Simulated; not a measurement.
Timings for Cs2S5: PBE and r²SCAN

The system is a periodic cell of composition Cs2S5. A run at the r²SCAN level (28 atoms, 5×4×2 k mesh) took 12 min, on 2 threads of an Intel Xeon at 2.5 GHz (Skylake/Cascade Lake).

Cell: 28 atoms, space group P2_12_12_1, edges of 6.882, 7.270 and 18.572 Å, angles of 90°, 33.19 Å³ per atom. Single points with forces and stress, run with an electronic-structure code. Settings: no spin polarisation.

Method  Basis        k mesh  Gap (eV)  Pressure (GPa)  Largest force (eV/Å)  Wall time  Hardware                                                 Notes
PBE     PAW, 420 eV  4×4×1   1.79      1.1             0.319                 44 s       4 threads, Intel Xeon at 2.5 GHz (Skylake/Cascade Lake)
r²SCAN  PAW, 500 eV  5×4×2   2.05      0.2             0.125                 12 min     2 threads, Intel Xeon at 2.5 GHz (Skylake/Cascade Lake)  also populations, fields on a grid and field gradients

No ratio is drawn from the two times, since the runs differ in hardware and settings.

The r²SCAN run was launched with:
    dft run input.yaml --threads 2 --pin off --max-ram 5120MiB --backend cpu --events-out ev --progress --plain --runs-dir out

Each time is the wall time of a single run on a shared host, where other jobs can slow it. The program was a development build of December 2026, and later builds may differ in speed. Gaps are read on the k mesh, which can miss the band edges. Results belong to these settings; their convergence is not shown here.
